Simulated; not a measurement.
# C19H21N3S3Si2: results and run times by method

C19H21N3S3Si2 (SMILES C[Si](C)(C)C#Cc1cnc(-c2cnc(-c3cnc(C#C[Si](C)(C)C)s3)s2)s1) has 48 atoms, and is taken here as neutral and with spin multiplicity 1. A run at the RPA@PBE/def2-SVP level (503 basis functions) needed 11 s, on one NVIDIA H100 GPU and 2 threads of an AMD EPYC 7R13 (Zen 3), building on an earlier run.

Neighbour distances include: C–S 1.73 to 1.77 Å, Si–C 1.85 to 1.88 Å, C–N 1.32 to 1.35 Å, C–C 1.23 to 1.44 Å. Single points, computed with an electronic-structure code. Settings: no search from other starts. Each run used one NVIDIA H100 GPU and 2 threads of an AMD EPYC 7R13 (Zen 3).

| Method | Basis | Energy (hartree) | Correlation energy (hartree) | HOMO–LUMO gap (eV) | Dipole (D) | Wall time | Notes |
| --- | --- | --- | --- | --- | --- | --- | --- |
| LDA | def2-TZVP (993 functions) | −2660.38053 | – | 1.85 | – | 7.0 s | density fitting; started from an earlier run |
| PBE-D4 | def2-TZVP (993 functions) | −2672.99180 | – | 1.86 | 3.49 | 14 s | density fitting; started from an earlier run; also forces |
| B97M-V | def2-TZVP (993 functions) | −2674.44456 | – | 2.01 | – | 12 s | density fitting; started from an earlier run |
| r²SCAN-D4 | def2-TZVP (993 functions) | −2674.24953 | – | 2.00 | 3.33 | 16 s | density fitting; started from an earlier run; also forces |
| HF | 6-31G (305 functions) | −2664.78966 | – | 7.83 | – | 6.5 s |  |
| B3LYP-D4 | 6-31G (305 functions) | −2674.13117 | – | 3.01 | – | 7.5 s |  |
| PBE0-D4 | def2-TZVP (993 functions) | −2673.18556 | – | 3.21 | – | 15 s | density fitting; started from an earlier run |
| PBE-QIDH | def2-TZVP (993 functions) | −2672.53138 | – | – | – | 11 s | 47 frozen orbitals; density fitting; started from an earlier run |
| MP2 | def2-SVP (503 functions) | −2667.82999 | −3.59638 | – | – | 7.5 s | 47 frozen orbitals; started from an earlier run |
| RPA@PBE | def2-SVP (503 functions) | −2669.64557 | −5.63365 | – | – | 11 s | 47 frozen orbitals; started from an earlier run |

No ratio to PBE-D4/def2-TZVP is drawn for the higher levels, because of different settings or a start from an earlier run. A busy host probably lengthened the run of PBE0-D4/def2-TZVP.

The RPA@PBE/def2-SVP run was launched with `dft run in.yaml --threads 2 --pin off --events-out ev --progress --plain --max-ram 32768MiB --backend cuda --devices 0, --max-vram 18GiB`.

Times are wall-clock times, each measured once on a host shared with other jobs, which makes it rough. Other jobs may have used the GPU too. The program was a development build of December 2026, and later builds may differ in speed. The results hold for the settings shown, and need not be converged.
